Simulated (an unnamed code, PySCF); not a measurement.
# C4H5NS at 12 levels of theory: results, times and hardware

C4H5NS (SMILES Cc1nccs1) has 11 atoms, and is taken here as neutral and with spin multiplicity 3, which need not be its ground state. A run at the CCSD(T)/def2-SVP level (113 basis functions) needed 8.9 min in the unnamed code, on 1 thread of an Arm Neoverse V1.

Neighbour distances: C–S 1.71 to 1.73 Å, C–N 1.30 to 1.36 Å, C–C 1.36 to 1.49 Å, C–H 1.08 to 1.09 Å. Single points, run with the unnamed code. Settings: def2-SVP (113 functions); unrestricted. Hardware for each run: 1 thread of an Arm Neoverse V1.

| Method | Energy (hartree) | Correlation energy (hartree) | Wall time | Notes |
| --- | --- | --- | --- | --- |
| BLYP | −607.85364 | – | 30 s |  |
| PBE | −607.51735 | – | 32 s |  |
| r²SCAN | −607.80734 | – | 69 s |  |
| HF | −605.95242 | – | 16 s |  |
| B3LYP | −607.96379 | – | 35 s |  |
| ωB97M-V | −607.83277 | – | 5.1 min |  |
| ωB97X | −607.88794 | – | 2.8 min |  |
| B2PLYP | −607.57268 | – | 39 s | 10 frozen orbitals |
| MP2 | −606.71253 | −0.76011 | 27 s | 10 frozen orbitals |
| RPA@PBE | −607.16451 | −1.27975 | 64 s | 10 frozen orbitals |
| CCSD(T) | −606.81400 | −0.86158 | 8.9 min | 10 frozen orbitals |

No ratio to PBE is drawn for the higher levels, because of different settings or searches for a lower state. ⟨S²⟩ of the unrestricted determinant reaches 2.21, against 2.00 for a pure spin state. MP2 gives 88 % of the correlation energy of CCSD(T).

Another geometry was used too. Neighbour distances: C–S 1.72 to 1.76 Å, C–N 1.28 to 1.35 Å, C–C 1.36 to 1.48 Å, C–H 1.07 to 1.09 Å. Single points, computed with PySCF 2.14.0. Settings: def2-SVP (113 functions); unrestricted. Each one ran with 1 thread of an Arm Neoverse V2.

| Method | Energy (hartree) | Dipole (D) | Notes |
| --- | --- | --- | --- |
| BLYP | −607.85523 | 0.66 |  |
| r²SCAN | −607.80907 | 0.54 |  |
| PBE0 | −607.56987 | 0.64 |  |
| B2PLYP | −607.57432 | – | 10 frozen orbitals |

The CCSD(T) run was launched with `dft run input.yaml --threads 1 --pin off --max-ram 3480MiB --events-out events.jsonl --progress --plain --runs-dir runs`.

Times are wall-clock times, each measured once on a shared host, where other jobs can slow it. The unnamed code was a development build of December 2026, and later builds may differ in speed. Unless noted, its times include a search for a lower state from other starts. Results belong to these settings; their convergence is not shown here.
